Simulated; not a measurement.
# OsSi at 2 levels of theory: results, times and hardware

The system is a crystal of composition OsSi. A relaxation of cell and atoms at the r²SCAN+rVV10 level (4 atoms, 6×6×6 k mesh) took 37 s, on 2 threads of an AMD EPYC 7R13 (Zen 3). Every run below took under five minutes.

Starting cell: 4 atoms, space group Cmcm, edges of 4.008, 4.008 and 4.321 Å, angles of 90°, 90° and 115°, 15.73 Å³ per atom. Relaxation of cell and atoms, run with an electronic-structure code. Further output: fields on a grid. Settings: plane waves to 500 eV with PAW; a 6×6×6 k mesh; no spin polarisation. r²SCAN+rVV10 took 37 s on 2 threads of an AMD EPYC 7R13 (Zen 3). Result: relaxed volume 15.70 Å³/atom, no gap.

Starting cell: 16 atoms, space group P1, edges of 8.040, 7.878 and 4.334 Å, angles of 90.4°, 88.9° and 115.2°, 15.53 Å³ per atom. Relaxation of cell and atoms, run with an electronic-structure code. Settings: plane waves to 420 eV with PAW; a 4×4×4 k mesh; no spin polarisation. PBEsol took 3.1 min on one NVIDIA H100 GPU and 2 threads of an AMD EPYC 7R13 (Zen 3). Result: relaxed volume 12.63 Å³/atom, no gap.

The r²SCAN+rVV10 run was launched with `dft run input.yaml --threads 2 --pin off --max-ram 20275MiB --backend cpu --events-out ev --progress --plain --runs-dir out`.

Times are wall-clock times, each measured once on a host shared with other jobs, which makes it rough. Other jobs may have used the GPU too. The program was a development build of December 2026, and later builds may differ in speed. The results hold for the settings shown, and need not be converged.
